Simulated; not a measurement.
# CH4AlLiSn at 2 levels of theory: results, times and hardware

CH4AlLiSn has 8 atoms, and is taken here as neutral and with spin multiplicity 1. A run at the r²SCAN-D4/def2-SVP level (87 basis functions) finished in 1.7 s, on 2 threads of an Arm Neoverse V2. Every run below took under ten seconds.

Neighbour distances include: Sn–C 2.03 Å, Li–Sn 3.08 Å, Al–C 1.95 Å, Li–Al 2.79 Å. Single points, computed with an electronic-structure code. Hardware for each run: 2 threads of an Arm Neoverse V2.
- r²SCAN-D4 (def2-SVP, 87 functions; no search from other starts; core potential): 1.7 s; energy −504.56252 hartree
- HF (STO-3G, 50 functions): 0.34 s; energy −6249.30422 hartree

No cost ratio is given, since the runs differ in settings.

The r²SCAN-D4/def2-SVP run was launched with `dft run input.yaml --threads 2 --pin off --max-ram 4350MiB --events-out events.jsonl --progress --plain --runs-dir runs`.

Times are wall-clock times, each measured once on a shared host, where other jobs can slow it. The program was a development build of December 2026, and later builds may differ in speed. Unless noted, its times include a search for a lower state from other starts. The results hold for the settings shown, and need not be converged.
